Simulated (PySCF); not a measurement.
# C3H10FNSi: results and run times by method

C3H10FNSi (SMILES NCCC[SiH2]F) has 16 atoms, and is taken here as neutral and with spin multiplicity 1. An NMR calculation at the PBE0/pcSseg-1 level (159 basis functions) finished in 26 s in PySCF, on 1 thread of an Arm Neoverse V1. Every run below took under five minutes.

Neighbour distances include: Si–F 1.61 Å, Si–C 1.90 Å, C–N 1.45 Å, C–C 1.53 Å. NMR calculation with field gradients and fields on a grid, computed with PySCF 2.14.0 (with in-house routines). Settings: pcSseg-1 (159 functions); density fitting. PBE0 took 26 s on 1 thread of an Arm Neoverse V1. Result: mean C shielding 152.1 ppm, mean H shielding 29.54 ppm, HOMO–LUMO gap 7.20 eV.

Another geometry was used too. Neighbour distances include: Si–F 1.62 Å, Si–C 1.95 Å, C–N 1.49 Å, C–C 1.55 to 1.57 Å. TDDFT calculation with polarisability and fields on a grid, computed with PySCF 2.14.0 (with in-house routines). Settings: def2-SVPD (207 functions); density fitting. CAM-B3LYP (5 singlets and 2 triplets) took 70 s on 1 thread of an Arm Neoverse N1. Result: lowest singlet excitation 6.24 eV, HOMO–LUMO gap 9.62 eV.

Times are wall-clock times, each measured once on a host shared with other jobs, which makes it rough. Results belong to these settings; their convergence is not shown here.
